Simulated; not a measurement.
How long does r²SCAN take for Mg2Sb?

The system is a crystal of composition Mg2Sb. A run at the r²SCAN level (6 atoms, 3×3×3 k mesh) finished in 19 s, on 1 thread of an Intel Xeon Platinum 8259CL (Cascade Lake).

Cell: 6 atoms, space group R32, edges of 6.232 Å, angles of 53.6°, 24.27 Å³ per atom. Single points with forces and stress, computed with an electronic-structure code. Settings: plane waves to 420 eV with PAW; no spin polarisation.

Method  k mesh  Gap (eV)  Pressure (GPa)  Largest force (eV/Å)  Wall time  Hardware
PBE     6×6×6   none      −0.1            0.073                 7.0 s      2 threads, Arm Neoverse V1
revPBE  3×3×3   none      1.4             0.209                 4.0 s      1 thread, Intel Xeon Platinum 8259CL (Cascade Lake)

No cost ratio is given, since the runs differ in hardware and settings.

Cell: 6 atoms, space group R32, edges of 6.232 Å, angles of 53.6°, 24.27 Å³ per atom. Single point with forces and stress, run with an electronic-structure code. Settings: plane waves to 500 eV with PAW; a 3×3×3 k mesh; no spin polarisation. r²SCAN took 19 s on 1 thread of an Intel Xeon Platinum 8259CL (Cascade Lake). Result: no gap, pressure −0.6 GPa, largest force 0.542 eV/Å.

The forces show that the atoms are well away from equilibrium.

The r²SCAN run was launched with:
    dft run input.yaml --threads 1 --pin off --max-ram 1331MiB --backend cpu --events-out ev --progress --plain --runs-dir out

Times are wall-clock times, each measured once on a host shared with other jobs, which makes it rough. The times of the program are those of a development build of December 2026. The 3×3×3 mesh is coarse, and a denser one would cost more. The results hold for the settings shown, and need not be converged.
